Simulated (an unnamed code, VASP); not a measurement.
SiTe2: results and run times by method

The system is a crystal of composition SiTe2. A run at the HSE06 level (3 atoms, 4×4×4 k mesh) finished in 29 min in VASP, with 1 MPI rank on an AMD EPYC (Zen 5).

Cell: 3 atoms, space group R-3m, edges of 7.216 Å, angles of 30.3°, 28.31 Å³ per atom. Single points with forces and stress, run with VASP 6.6.1. Settings: no spin polarisation. Each one ran with 1 MPI rank on an AMD EPYC (Zen 5).

Method  Basis                 k mesh  Gap (eV)  Pressure (GPa)  Largest force (eV/Å)  Wall time
PBE     PAW (Si, Te), 500 eV  4×4×4   none      1.9             0.064                 58 s
r²SCAN  PAW (Si, Te), 550 eV  5×5×5   none      0.9             0.048                 4.2 min
HSE06   PAW (Si, Te), 400 eV  4×4×4   none      −0.4            0.263                 29 min

No ratio to PBE is drawn for r²SCAN or HSE06, since the runs differ in settings. The times of r²SCAN and HSE06 include a first step with PBE, which took 49 s and 23 s.

Starting cell: 3 atoms, space group R-3m, edges of 6.930 Å, angles of 31.2°, 26.40 Å³ per atom. Relaxation of cell and atoms, run with the unnamed code. Further output: fields on a grid. Settings: plane waves to 500 eV with PAW; an 8×8×8 k mesh; no spin polarisation; r²SCAN+rVV10. Result: relaxed volume 28.31 Å³/atom, no gap.

Each step of the HSE06 run was launched with:
    mpirun -np 1 vasp_std > vasp.out

Times are wall-clock times, each measured once on a shared host, where other jobs can slow it. The 4×4×4 mesh is coarse, and a denser one would cost more. The results hold for the settings shown, and need not be converged.
